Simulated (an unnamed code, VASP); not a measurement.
# AgCu2F3 at 2 levels of theory: results, times and hardware

The system is a crystal of composition AgCu2F3. A relaxation of cell and atoms at the r²SCAN+rVV10 level (6 atoms, 10×10×10 k mesh) took 2.4 min in the unnamed code, on 2 threads of an AMD EPYC 7R13 (Zen 3).

Starting cell: 6 atoms, space group Immm, edges of 6.368 Å, angles of 155.2°, 133.8° and 53.2°, 12.97 Å³ per atom. Relaxation of cell and atoms, computed with the unnamed code. Settings: plane waves to 500 eV with PAW; a 10×10×10 k mesh; no spin polarisation. r²SCAN+rVV10 took 2.4 min on 2 threads of an AMD EPYC 7R13 (Zen 3). Result: relaxed volume 12.81 Å³/atom, no gap.

The cell is the same as at the start above. Single point with forces and stress, run with VASP 6.6.1. Settings: plane waves to 600 eV with PAW (Ag, Cu, F); an 8×8×8 k mesh; no spin polarisation; PBEsol with 1 MPI rank on an Intel Xeon. Result: no gap, pressure 0.1 GPa, largest force 0.124 eV/Å.

The r²SCAN+rVV10 run was launched with `dft run input.yaml --threads 2 --pin off --max-ram 29491MiB --backend cpu --events-out ev --progress --plain --runs-dir out`.

Times are wall-clock times, each measured once on a shared host, where other jobs can slow it. The unnamed code was a development build of December 2026, and later builds may differ in speed. Results belong to these settings; their convergence is not shown here.
